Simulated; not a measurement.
# CH3F3SeTi: results and run times by method

CH3F3SeTi (SMILES C[Se][Ti]([F])([F])[F]) has 9 atoms, and is taken here as neutral and with spin multiplicity 1. A run at the CCSD(T)/def2-SVP level (134 basis functions) took 44 s, on 4 threads of an Arm Neoverse V1. Every run below took under a minute.

Neighbour distances: Ti–Se 2.39 Å, C–Se 1.97 Å, Ti–F 1.74 to 1.75 Å, C–H 1.09 Å. Single points, computed with an electronic-structure code. Each one ran with 4 threads of an Arm Neoverse V1.

| Method | Basis | Energy (hartree) | Correlation energy (hartree) | HOMO–LUMO gap (eV) | Dipole (D) | Wall time | Notes |
| --- | --- | --- | --- | --- | --- | --- | --- |
| LDA | def2-TZVPP (278 functions) | −3583.18022 | – | 2.32 | – | 2.5 s |  |
| BLYP-D4 | def2-TZVPP (278 functions) | −3590.94740 | – | 2.38 | – | 4.7 s |  |
| B97M-V | def2-TZVPP (278 functions) | −3590.13051 | – | 2.80 | – | 21 s |  |
| r²SCAN-D4 | def2-TZVPP (278 functions) | −3590.71747 | – | 2.74 | 2.01 | 11 s | also forces |
| HSE06-D4 | def2-TZVPP (278 functions) | −3590.04640 | – | 3.72 | – | 9.5 s |  |
| PBE0-D4 | def2-TZVPP (278 functions) | −3590.06604 | – | 4.49 | – | 8.5 s |  |
| r²SCAN0-D4 | def2-TZVPP (278 functions) | −3590.61400 | – | 4.71 | – | 14 s |  |
| PBE-QIDH | def2-TZVPP (278 functions) | −3589.58462 | – | – | – | 16 s | 18 frozen orbitals |
| MP2 | def2-TZVPP (278 functions) | −3588.21030 | −1.63770 | – | – | 11 s | 18 frozen orbitals |
| RPA@PBE | def2-TZVPP (278 functions) | −3588.92364 | −2.49823 | – | – | 16 s | 18 frozen orbitals |
| CCSD(T) | def2-SVP (134 functions) | −3587.03120 | −1.31553 | – | – | 44 s | 18 frozen orbitals |

On like hardware and at like settings, PBE-QIDH/def2-TZVPP took about 6.2 times as long as LDA/def2-TZVPP, MP2/def2-TZVPP about 4.2 times and RPA@PBE/def2-TZVPP about 6.2 times. No ratio to LDA/def2-TZVPP is drawn for r²SCAN-D4/def2-TZVPP or CCSD(T)/def2-SVP, since the runs differ in settings.

The CCSD(T)/def2-SVP run was launched with `dft run in.yaml --threads 4 --pin off --events-out ev --progress --plain --max-ram 11315MiB`.

Each time is the wall time of a single run on a host shared with other jobs, which makes it rough. The times of the program are those of a development build of December 2026. Unless noted, its times include a search for a lower state from other starts. Results belong to these settings; their convergence is not shown here.
